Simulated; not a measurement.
# The cost of calculations on EuCuTeF

The system is a crystal of composition EuCuTeF. A run at the r²SCAN level (8 atoms, 10×10×6 k mesh) took 36 min, on 2 threads of an Arm Neoverse N1.

Starting cell: 8 atoms, space group P4/nmm, edges of 4.238, 4.238 and 9.242 Å, angles of 90°, 20.75 Å³ per atom. Relaxations of cell and atoms, run with an electronic-structure code. Further output: populations. Settings: plane waves to 420 eV with PAW; an 8×8×4 k mesh; spin-polarised.

| Method | Relaxed volume (Å³/atom) | Gap (eV) | Net moment (μB) | Wall time | Hardware | Notes |
| --- | --- | --- | --- | --- | --- | --- |
| PBE | 20.61 | 0.50 | 14.00 | 76 s | 8 threads, Intel Xeon Platinum 8259CL (Cascade Lake) | also fields on a grid |
| PBEsol | 19.27 | 0.37 | 14.00 | 35 s | 8 threads, AMD EPYC 9R45 (Zen 5) |  |

No cost ratio is given, since the runs differ in hardware and settings.

Another cell: 8 atoms, space group P4/nmm, edges of 4.224, 4.224 and 9.211 Å, angles of 90°, 20.54 Å³ per atom. Single point with forces, stress, populations and analysis of states, run with an electronic-structure code. Settings: plane waves to 500 eV with PAW; a 10×10×6 k mesh; spin-polarised. r²SCAN took 36 min on 2 threads of an Arm Neoverse N1. Result: gap 0.86 eV, pressure −1.2 GPa, largest force 0.222 eV/Å, net moment 14.00 μB.

The r²SCAN run was launched with `dft run input.yaml --threads 2 --pin off --max-ram 5120MiB --backend cpu --events-out ev --progress --plain --runs-dir out`.

Times are wall-clock times, each measured once on a shared host, where other jobs can slow it. The times of the program are those of a development build of December 2026. With spin, its times can include a search for a lower state. Gaps are read on the k mesh, which can miss the band edges. Some runs may not have reached the lowest state. Results belong to these settings; their convergence is not shown here.
